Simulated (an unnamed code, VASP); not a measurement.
# Timings for NaGaI4: r²SCAN

The system is a crystal of composition NaGaI4. A relaxation of cell and atoms at the r²SCAN+rVV10 level (6 atoms, 4×4×4 k mesh) needed 4.0 min in the unnamed code, on 2 threads of an Arm Neoverse V1.

Starting cell: 6 atoms, space group I222, edges of 6.928 Å, angles of 111.1°, 117.3° and 100.5°, 41.75 Å³ per atom. Relaxation of cell and atoms, computed with the unnamed code. Further output: fields on a grid. Settings: plane waves to 500 eV with PAW; a 4×4×4 k mesh; no spin polarisation. r²SCAN+rVV10 took 4.0 min on 2 threads of an Arm Neoverse V1. Result: relaxed volume 40.71 Å³/atom, gap 2.76 eV.

The cell is the same as at the start above. Single point with forces and stress, run with VASP 6.6.1. Settings: plane waves to 500 eV with PAW (Ga_d, I, Na_pv); a 4×4×4 k mesh; no spin polarisation; PBEsol with 1 MPI rank on an AMD EPYC (Zen 5). Result: gap 2.36 eV, pressure 0.0 GPa, largest force 0.006 eV/Å.

The r²SCAN+rVV10 run was launched with `dft run input.yaml --threads 2 --pin off --max-ram 2211MiB --backend cpu --events-out ev --progress --plain --runs-dir out`.

Each time is the wall time of a single run on a shared host, where other jobs can slow it. The times of the unnamed code are those of a development build of December 2026. Gaps are read on the k mesh, which can miss the band edges. The results hold for the settings shown, and need not be converged.
